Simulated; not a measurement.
# What HF and r²SCAN cost for CH4OSZn

CH4OSZn has 8 atoms, and is taken here as neutral and with spin multiplicity 1. A run at the r²SCAN-D4/def2-SVP level (97 basis functions) took 1.8 s, on 2 threads of an Arm Neoverse V1. Every run below took under ten seconds.

Neighbour distances include: Zn–O 2.13 Å, C–O 1.24 Å, Zn–H 1.63 Å, S–H 1.33 to 1.66 Å. Single points, run with an electronic-structure code. Each one ran with 2 threads of an Arm Neoverse V1.

| Method | Basis | Energy (hartree) | Wall time | Notes |
| --- | --- | --- | --- | --- |
| r²SCAN-D4 | def2-SVP (97 functions) | −2292.67733 | 1.8 s | no search from other starts |
| HF | STO-3G (41 functions) | −2263.85003 | 1.1 s |  |

No ratio is drawn from the two times, since the runs differ in settings.

The r²SCAN-D4/def2-SVP run was launched with `dft run input.yaml --threads 2 --pin off --max-ram 4350MiB --events-out events.jsonl --progress --plain --runs-dir runs`.

Each time is the wall time of a single run on a shared host, where other jobs can slow it. The program was a development build of December 2026, and later builds may differ in speed. Unless noted, its times include a search for a lower state from other starts. Results belong to these settings; their convergence is not shown here.
